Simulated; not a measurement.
What LDA and CCSD(T) cost for C2H6Al2OSi

C2H6Al2OSi has 12 atoms, and is taken here as neutral and with spin multiplicity 1. A run at the CCSD(T)/def2-TZVPP level (303 basis functions) needed 3.2 min, on 4 threads of an AMD EPYC 9R45 (Zen 5). Every run below took under five minutes.

Neighbour distances include: Al–Si 2.79 Å, Al–Al 2.57 Å, Al–O 1.71 Å, Si–C 1.82 to 1.95 Å. Single points, computed with an electronic-structure code. Each one ran with 4 threads of an AMD EPYC 9R45 (Zen 5).

Method        Basis                       Energy (hartree)  Correlation energy (hartree)  HOMO–LUMO gap (eV)  Dipole (D)  Wall time  Notes
LDA           def2-TZVPP (303 functions)  −924.91771        –                             3.06                –           0.75 s
revPBE-D4     def2-TZVPP (303 functions)  −929.27947        –                             3.17                –           1.1 s
B97M-V        def2-TZVPP (303 functions)  −929.26090        –                             3.39                –           4.4 s
r²SCAN-D4     def2-TZVPP (303 functions)  −929.30209        –                             3.47                2.34        2.4 s      also forces
CAM-B3LYP-D4  def2-TZVPP (303 functions)  −929.41079        –                             7.02                –           2.2 s
HSE06-D4      def2-TZVPP (303 functions)  −928.91450        –                             4.08                –           2.0 s
PBE0-D4       def2-TZVPP (303 functions)  −928.94164        –                             4.83                –           1.9 s
PBE-QIDH      def2-TZVPP (303 functions)  −928.64364        –                             –                   –           3.2 s      18 frozen orbitals
MP2           def2-QZVPP (561 functions)  −927.84098        −0.88994                      –                   –           16 s       18 frozen orbitals
RPA@PBE       def2-TZVPP (303 functions)  −928.25461        −1.41020                      –                   –           3.4 s      18 frozen orbitals
CCSD(T)       def2-TZVPP (303 functions)  −927.83876        −0.91782                      –                   –           3.2 min    18 frozen orbitals

With matching settings and hardware, PBE-QIDH/def2-TZVPP took about 2.8 times as long as revPBE-D4/def2-TZVPP, RPA@PBE/def2-TZVPP about 2.9 times and CCSD(T)/def2-TZVPP about 170 times. No ratio to revPBE-D4/def2-TZVPP is drawn for r²SCAN-D4/def2-TZVPP or MP2/def2-QZVPP, since the runs differ in settings.

The CCSD(T)/def2-TZVPP run was launched with:
    dft run in.yaml --threads 4 --pin off --events-out ev --progress --plain --max-ram 10444MiB

Each time is the wall time of a single run on a host shared with other jobs, which makes it rough. The times of the program are those of a development build of December 2026. Unless noted, its times include a search for a lower state from other starts. The results hold for the settings shown, and need not be converged.
